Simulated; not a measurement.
# What PBE and HSE06 cost for TiSeF2

The system is a crystal of composition TiSeF2. A run at the HSE06 level (4 atoms, 6×6×4 k mesh) needed 12 min, on 1 thread of an Intel Xeon Platinum 8488C (Sapphire Rapids).

Cell: 4 atoms, space group P4mm, edges of 3.885, 3.885 and 5.316 Å, angles of 90°, 20.06 Å³ per atom. Single points, run with an electronic-structure code. Settings: no spin polarisation. Hardware for each run: 1 thread of an Intel Xeon Platinum 8488C (Sapphire Rapids).
- PBE (plane waves to 420 eV with PAW; 8×8×6 mesh; started from an earlier run; also analysis of states): 7.8 s; gap 0.84 eV
- r²SCAN (plane waves to 500 eV with PAW; 8×8×6 mesh; started from an earlier run; also analysis of states): 16 s; gap 1.04 eV
- HSE06 (plane waves to 420 eV with PAW; 6×6×4 mesh; also forces, stress, bands on a path, DOS, populations and fields on a grid): 12 min; gap 2.06 eV, pressure −2.7 GPa, largest force 0.689 eV/Å

No ratio to PBE is drawn for r²SCAN or HSE06, since the runs differ in settings. The forces show that the atoms are well away from equilibrium.

The HSE06 run was launched with `dft run input.yaml --threads 1 --pin off --max-ram 2560MiB --backend cpu --events-out ev --progress --plain --runs-dir out`.

Each time is the wall time of a single run on a shared host, where other jobs can slow it. The times of the program are those of a development build of December 2026. Gaps are read on the k mesh, which can miss the band edges. Results belong to these settings; their convergence is not shown here.
